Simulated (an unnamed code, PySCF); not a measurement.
C3H4F2OS at 4 levels of theory: results, times and hardware

C3H4F2OS (SMILES FC(F)OC1CS1) has 11 atoms, and is taken here as neutral and with spin multiplicity 1. A run at the CCSD(T)/def2-SVP level (122 basis functions) took 23 s in the unnamed code, on 2 threads of an Intel Xeon at 2.7 GHz.

Neighbour distances include: C–S 1.83 Å, C–F 1.33 to 1.36 Å, C–O 1.37 to 1.39 Å, C–C 1.47 Å. Single points, run with the unnamed code. Each one ran with 2 threads of an Intel Xeon at 2.7 GHz.

Method   Basis                       Energy (hartree)  Correlation energy (hartree)  Wall time  Notes
MP2      def2-TZVPP (284 functions)  −788.74560        −1.39362                      11 s       11 frozen orbitals
CCSD(T)  def2-SVP (122 functions)    −787.89403        −1.15348                      23 s       11 frozen orbitals

No ratio is drawn from the two times, since the runs differ in settings.

Another geometry was used too. Neighbour distances include: C–S 1.80 to 1.81 Å, C–F 1.33 to 1.36 Å, C–O 1.36 to 1.39 Å, C–C 1.48 Å. NMR calculation, computed with PySCF 2.14.0 (with in-house routines). Settings: pcSseg-1 (146 functions); density fitting; PBE0. Result: mean C shielding 112.9 ppm, mean H shielding 27.53 ppm, HOMO–LUMO gap 7.05 eV.

Neighbour distances include: C–S 1.80 to 1.81 Å, C–F 1.33 to 1.36 Å, C–O 1.36 to 1.39 Å, C–C 1.48 Å. Single point, computed with the unnamed code. Settings: def2-SVP (122 functions); no search from other starts. r²SCAN-D4 took 2.0 s on 2 threads of an Intel Xeon at 2.7 GHz. Result: energy −789.16574 hartree.

The CCSD(T)/def2-SVP run was launched with:
    dft run input.yaml --threads 2 --pin off --max-ram 4350MiB --events-out events.jsonl --progress --plain --runs-dir runs

Each time is the wall time of a single run on a shared host, where other jobs can slow it. The times of the unnamed code are those of a development build of December 2026. Unless noted, its times include a search for a lower state from other starts. Results belong to these settings; their convergence is not shown here.
